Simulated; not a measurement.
# How long does CCSD(T) take for C2H6Cl3NSn?

C2H6Cl3NSn has 13 atoms, and is taken here as neutral and with spin multiplicity 1. A run at the CCSD(T)/def2-TZVPP level (353 basis functions) took 19 s, on one NVIDIA H100 GPU and 4 threads of an AMD EPYC 7R13 (Zen 3). Every run below took under a minute.

Neighbour distances: Sn–Cl 2.30 to 2.32 Å, Sn–N 1.99 Å, C–N 1.45 Å, C–H 1.09 to 1.10 Å. The geometry need not be a minimum. Single points, computed with an electronic-structure code. Settings: core potential. Hardware for each run: one NVIDIA H100 GPU and 4 threads of an AMD EPYC 7R13 (Zen 3).

| Method | Basis | Energy (hartree) | Correlation energy (hartree) | HOMO–LUMO gap (eV) | Wall time | Notes |
| --- | --- | --- | --- | --- | --- | --- |
| BLYP-D4 | def2-TZVPP (353 functions) | −1729.60580 | – | – | 3.4 s |  |
| PBE-D4 | def2-TZVPP (353 functions) | −1728.97664 | – | – | 2.7 s |  |
| B97M-V | def2-TZVPP (353 functions) | −1729.34846 | – | – | 8.5 s |  |
| r²SCAN-D4 | def2-TZVPP (353 functions) | −1729.62411 | – | – | 3.5 s |  |
| B3LYP-D4 | def2-TZVPP (353 functions) | −1729.84826 | – | – | 3.7 s |  |
| PBE0-D4 | def2-TZVPP (353 functions) | −1729.11192 | – | 4.84 | 3.5 s |  |
| ωB97M-V | def2-TZVPP (353 functions) | −1729.53001 | – | – | 5.5 s |  |
| B2PLYP | def2-TZVPP (353 functions) | −1728.98998 | – | – | 4.8 s | 22 frozen orbitals |
| MP2 | def2-QZVPP (643 functions) | −1727.55858 | −1.75307 | – | 8.5 s | 22 frozen orbitals |
| RPA@PBE | def2-TZVPP (353 functions) | −1727.94528 | −2.28081 | – | 4.3 s | 22 frozen orbitals |
| CCSD(T) | def2-TZVPP (353 functions) | −1727.32240 | −1.56483 | – | 19 s | 22 frozen orbitals |

No ratio to PBE-D4/def2-TZVPP is drawn for the higher levels, because of different settings or a GPU on a shared host.

The CCSD(T)/def2-TZVPP run was launched with `dft run in.yaml --threads 4 --pin off --events-out ev --progress --plain --max-ram 66560MiB --backend cuda --devices 0, --max-vram 37GiB`.

Each time is the wall time of a single run on a host shared with other jobs, which makes it rough. Other jobs may have used the GPU too. The program was a development build of December 2026, and later builds may differ in speed. Unless noted, its times include a search for a lower state from other starts. The results hold for the settings shown, and need not be converged.
